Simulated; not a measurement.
C2F4O at 11 levels of theory: results, times and hardware

C2F4O has 7 atoms, and is taken here with a charge of −1 and with spin multiplicity 2. A run at the CCSD(T)/def2-SVP level (98 basis functions) took 95 s, on 1 thread of an Intel Xeon Platinum 8259CL (Cascade Lake). Every run below took under five minutes.

Neighbour distances: C–F 1.35 to 1.45 Å, C–O 1.25 Å, C–C 1.50 Å. Single points, computed with an electronic-structure code. Settings: def2-SVP (98 functions); unrestricted. Hardware for each run: 1 thread of an Intel Xeon Platinum 8259CL (Cascade Lake).

Method   Energy (hartree)  Correlation energy (hartree)  Wall time  Notes
PBE      −549.85218        –                             4.2 s
SVWN5    −546.67631        –                             2.0 s
r²SCAN   −550.14573        –                             7.5 s
HF       −547.89822        –                             4.2 s
B3LYP    −550.37889        –                             6.3 s
PBE0-D4  −549.85153        –                             6.0 s
ωB97M-V  −550.24532        –                             20 s
B2PLYP   −549.94636        –                             8.1 s      7 frozen orbitals
MP2      −549.05603        −1.15781                      3.3 s      7 frozen orbitals
RPA@PBE  −549.52166        −1.69579                      6.0 s      7 frozen orbitals
CCSD(T)  −549.09992        −1.20170                      95 s       7 frozen orbitals

No ratio to PBE is drawn for the higher levels, because of different settings or searches for a lower state. MP2 gives 96 % of the correlation energy of CCSD(T).

The CCSD(T) run was launched with:
    dft run molecule.yaml --threads 1 --pin off --max-ram 3480MiB --events-out events.jsonl --progress --plain --runs-dir runs

Times are wall-clock times, each measured once on a host shared with other jobs, which makes it rough. The program was a development build of December 2026, and later builds may differ in speed. Unless noted, its times include a search for a lower state from other starts. The results hold for the settings shown, and need not be converged.
